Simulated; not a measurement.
# How long does r²SCAN take for AlGeSiH7?

AlGeSiH7 has 10 atoms, and is taken here as neutral and with spin multiplicity 1. A run at the r²SCAN-D4/def2-SVP level (103 basis functions) took 2.1 s, on 2 threads of an Intel Xeon Platinum 8259CL (Cascade Lake). Every run below took under ten seconds.

Neighbour distances include: Al–Ge 2.74 Å, Al–Si 2.49 Å, Ge–H 1.68 to 1.81 Å, Si–H 1.49 Å. Single points, run with an electronic-structure code. Each one ran with 2 threads of an Intel Xeon Platinum 8259CL (Cascade Lake).

| Method | Basis | Energy (hartree) | HOMO–LUMO gap (eV) | Wall time | Notes |
| --- | --- | --- | --- | --- | --- |
| r²SCAN-D4 | def2-SVP (103 functions) | −2612.52550 | 2.32 | 2.1 s | no search from other starts |
| HF | STO-3G (43 functions) | −2580.24403 | – | 0.30 s |  |

No cost ratio is given, since the runs differ in settings.

The r²SCAN-D4/def2-SVP run was launched with `dft run input.yaml --threads 2 --pin off --max-ram 4350MiB --events-out events.jsonl --progress --plain --runs-dir runs`.

Each time is the wall time of a single run on a shared host, where other jobs can slow it. The program was a development build of December 2026, and later builds may differ in speed. Unless noted, its times include a search for a lower state from other starts. The results hold for the settings shown, and need not be converged.
